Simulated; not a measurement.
# How long does r²SCAN take for Hf2Au?

The system is a crystal of composition Hf2Au. A relaxation of cell and atoms at the r²SCAN level (3 atoms, 20×20×20 k mesh) finished in 6.3 min, on 1 thread of an AMD EPYC 9R45 (Zen 5).

Starting cell: 3 atoms, space group I4/mmm, edges of 6.304 Å, angles of 150.1°, 150.1° and 42.8°, 20.69 Å³ per atom. Relaxations of cell and atoms, computed with an electronic-structure code. Settings: a 20×20×20 k mesh; no spin polarisation.

| Method | Basis | Relaxed volume (Å³/atom) | Gap (eV) | Wall time | Hardware |
| --- | --- | --- | --- | --- | --- |
| PBE | PAW, 420 eV | 20.65 | none | 6.5 min | 1 thread, Arm Neoverse V1 |
| r²SCAN | PAW, 500 eV | 20.29 | none | 6.3 min | 1 thread, AMD EPYC 9R45 (Zen 5) |

No ratio is drawn from the two times, since the runs differ in hardware and settings.

The r²SCAN run was launched with `dft run input.yaml --threads 1 --pin off --max-ram 2560MiB --backend cpu --events-out ev --progress --plain --runs-dir out`.

Each time is the wall time of a single run on a host shared with other jobs, which makes it rough. The times of the program are those of a development build of December 2026. Results belong to these settings; their convergence is not shown here.
